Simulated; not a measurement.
# The cost of calculations on Ni27C18H

The system is a slab of composition Ni27C18H. A run at the r²SCAN+rVV10 level (46 atoms, 4×4×1 k mesh) needed 6.5 min, on 8 threads of an Arm Neoverse V1.

Cell: 46 atoms, edges of 7.476, 7.476 and 23.189 Å, angles of 90°, 90° and 60°. Single points with forces and populations, computed with an electronic-structure code. Settings: a 4×4×1 k mesh; spin-polarised. Hardware for each run: 8 threads of an Arm Neoverse V1.

| Method | Basis | Gap (eV) | Largest force (eV/Å) | Net moment (μB) | Wall time |
| --- | --- | --- | --- | --- | --- |
| PBE | PAW, 420 eV | none | 0.132 | 18.60 | 3.1 min |
| r²SCAN+rVV10 | PAW, 500 eV | none | 0.204 | 21.36 | 6.5 min |

No ratio is drawn from the two times, since the runs differ in settings.

The r²SCAN+rVV10 run was launched with `dft run input.yaml --threads 8 --pin off --max-ram 20480MiB --backend cpu --events-out ev --progress --plain --runs-dir out`.

Each time is the wall time of a single run on a shared host, where other jobs can slow it. The times of the program are those of a development build of December 2026. With spin, its times can include a search for a lower state. Some runs may not have reached the lowest state. Results belong to these settings; their convergence is not shown here.
